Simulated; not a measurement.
# Si3Sb at 2 levels of theory: results, times and hardware

The system is a crystal of composition Si3Sb. A relaxation of cell and atoms at the r²SCAN level (4 atoms, 4×4×4 k mesh) took 11 s, on 1 thread of an Arm Neoverse V2. Every run below took under a minute.

Starting cell: 4 atoms, space group Pm-3m, edges of 4.139 Å, angles of 90°, 17.72 Å³ per atom. Relaxations of cell and atoms, run with an electronic-structure code. Settings: a 4×4×4 k mesh; no spin polarisation. Each run used 1 thread of an Arm Neoverse V2.

| Method | Basis | Relaxed volume (Å³/atom) | Gap (eV) | Wall time |
| --- | --- | --- | --- | --- |
| PBE | PAW, 420 eV | 18.79 | none | 4.3 s |
| r²SCAN | PAW, 500 eV | 18.69 | none | 11 s |

No cost ratio is given, since the runs differ in settings.

The r²SCAN run was launched with `dft run input.yaml --threads 1 --pin off --max-ram 2560MiB --backend cpu --events-out ev --progress --plain --runs-dir out`.

Times are wall-clock times, each measured once on a host shared with other jobs, which makes it rough. The program was a development build of December 2026, and later builds may differ in speed. The results hold for the settings shown, and need not be converged.
